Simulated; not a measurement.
CoSb3: results and run times by method

The system is a crystal of composition CoSb3. A run at the HSE06 level (16 atoms, 2×2×2 k mesh) needed 3.9 min, on 8 threads of an Intel Xeon at 2.5 GHz (Skylake/Cascade Lake). Every run below took under five minutes.

Cell: 16 atoms, space group Im-3, edges of 7.843 Å, angles of 109.5°, 23.21 Å³ per atom. Single points with forces, stress and bands on a path, run with an electronic-structure code. Settings: no spin polarisation. Hardware for each run: 8 threads of an Intel Xeon at 2.5 GHz (Skylake/Cascade Lake).

Method  Basis        k mesh  Gap (eV)  Pressure (GPa)  Largest force (eV/Å)  Wall time  Notes
PBE     PAW, 420 eV  4×4×4   0.19      1.8             0.097                 26 s
r²SCAN  PAW, 500 eV  4×4×4   0.43      0.0             0.000                 23 s
HSE06   PAW, 420 eV  2×2×2   0.74      −1.3            0.105                 3.9 min    also fields on a grid
PBE0    PAW, 420 eV  2×2×2   1.35      −1.4            0.126                 3.7 min

No ratio to PBE is drawn for r²SCAN, HSE06 or PBE0, since the runs differ in settings.

Starting cell: 16 atoms, space group Im-3, edges of 7.896 Å, angles of 109.5°, 23.68 Å³ per atom. Relaxations of cell and atoms, computed with an electronic-structure code. Settings: no spin polarisation.

Method      Basis        k mesh  Relaxed volume (Å³/atom)  Gap (eV)  Wall time  Hardware
PBE-D3(BJ)  PAW, 420 eV  6×6×6   22.80                     0.26      88 s       4 threads, Intel Xeon Platinum 8375C (Ice Lake)
r²SCAN      PAW, 500 eV  4×4×4   23.21                     0.43      97 s       8 threads, Intel Xeon at 2.5 GHz (Skylake/Cascade Lake)

No ratio is drawn from the two times, since the runs differ in hardware and settings.

The HSE06 run was launched with:
    dft run input.yaml --threads 8 --pin off --max-ram 20275MiB --backend cpu --events-out ev --progress --plain --runs-dir out

Times are wall-clock times, each measured once on a shared host, where other jobs can slow it. The times of the program are those of a development build of December 2026. Gaps are read on the k mesh, which can miss the band edges. The results hold for the settings shown, and need not be converged.
